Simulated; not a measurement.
GaAsNH7: results and run times by method

GaAsNH7 has 10 atoms, and is taken here as neutral and with spin multiplicity 1. A run at the PBE0-D4/def2-TZVP level took 5.4 s, on 8 threads of an Arm Neoverse V2. Every run below took under a minute.

Neighbour distances at the start: Ga–N 1.89 Å, As–H 1.52 to 1.54 Å, Ga–H 1.57 Å, N–H 1.02 Å. No bond of normal length joins GaNH4 and AsH3, which come within 2.33 Å. Geometry optimisation, run with an electronic-structure code. Settings: def2-SVP (113 functions). PBE-D4 took 20 s on 2 threads of an Arm Neoverse V1. Result: energy −4218.40213 hartree, dipole 1.26 D.

Another geometry was used too. Neighbour distances include: Ga–As 2.95 Å, Ga–N 1.94 Å, As–H 1.53 to 1.76 Å, Ga–H 1.56 Å. The geometry need not be a minimum. Single point with forces, run with an electronic-structure code. Settings: def2-TZVP; no search from other starts. PBE0-D4 took 5.4 s on 8 threads of an Arm Neoverse V2. Result: energy −4219.08660 hartree.

The PBE0-D4/def2-TZVP run was launched with:
    dft run in.yaml --threads 8 --pin off --events-out ev --progress --plain --max-ram 19148MiB

Each time is the wall time of a single run on a shared host, where other jobs can slow it. The times of the program are those of a development build of December 2026. Unless noted, its times include a search for a lower state from other starts. The results hold for the settings shown, and need not be converged.
